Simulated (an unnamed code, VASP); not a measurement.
How long does r²SCAN take for HfCo3Al2?

The system is a crystal of composition HfCo3Al2. A relaxation of cell and atoms at the r²SCAN level (6 atoms, 6×6×6 k mesh) finished in 23 min in VASP, with 1 MPI rank on an Intel Xeon 6975P-C (Granite Rapids).

Starting cell: 6 atoms, space group P6/mmm, edges of 5.107, 5.107 and 3.238 Å, angles of 90°, 90° and 120°, 12.19 Å³ per atom. Relaxation of cell and atoms, computed with VASP 6.6.1. Settings: plane waves to 660 eV with PAW (Al, Co, Hf_pv); a 6×6×6 k mesh; no spin polarisation. r²SCAN took 23 min with 1 MPI rank on an Intel Xeon 6975P-C (Granite Rapids). Result: relaxed volume 13.28 Å³/atom, no gap.

The time of r²SCAN includes a first relaxation with PBE, which took 8.7 min.

Starting cell: 6 atoms, space group P6/mmm, edges of 5.082, 5.082 and 3.242 Å, angles of 90°, 90° and 120°, 12.08 Å³ per atom. Relaxation of cell and atoms, run with the unnamed code. Settings: plane waves to 420 eV with PAW; a 6×6×6 k mesh; no spin polarisation; PBEsol. Result: relaxed volume 13.22 Å³/atom, no gap.

Each step of the r²SCAN run was launched with:
    mpirun -np 1 vasp_std > vasp.out

Each time is the wall time of a single run on a host shared with other jobs, which makes it rough. The unnamed code was a development build of December 2026. Results belong to these settings; their convergence is not shown here.
